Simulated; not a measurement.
# In15P15Se at 3 levels of theory: results, times and hardware

The system is a supercell of composition In15P15Se with a charge of −1 per cell. A run at the HSE06 level (31 atoms, 1×1×1 shifted k mesh) finished in 77 s, on one NVIDIA H100 GPU and 2 threads of an AMD EPYC 7R13 (Zen 3), building on an earlier run.

Cell: 31 atoms, edges of 10.233 Å, angles of 109.5°, 26.61 Å³ per atom. Single points with forces, run with an electronic-structure code. Settings: a 1×1×1 shifted k mesh; spin-polarised; total moment held. Each one ran with one NVIDIA H100 GPU and 2 threads of an AMD EPYC 7R13 (Zen 3).

| Method | Basis | Gap (eV) | Largest force (eV/Å) | Net moment (μB) | Wall time | Notes |
| --- | --- | --- | --- | --- | --- | --- |
| PBE | PAW (an earlier set), 550 eV | 0.14 | 0.016 | 1.00 | 11 s |  |
| r²SCAN | PAW (an earlier set), 500 eV | 0.27 | 0.220 | 1.00 | 15 s |  |
| HSE06 | PAW (an earlier set), 420 eV | – | 0.260 | – | 77 s | started from an earlier run; also populations, field gradients and analysis of states |

No ratio to PBE is drawn for r²SCAN or HSE06, since the runs differ in settings. At one k point in this cell, the results of HSE06 may be off.

Each time is the wall time of a single run on a shared host, where other jobs can slow it. Other jobs may have used the GPU too. The times of the program are those of a development build of December 2026. With spin, its times can include a search for a lower state. Gaps lie between the cell's highest filled and lowest empty level on the k mesh. The 1×1×1 mesh is coarse, and a denser one would cost more. The results hold for the settings shown, and need not be converged.
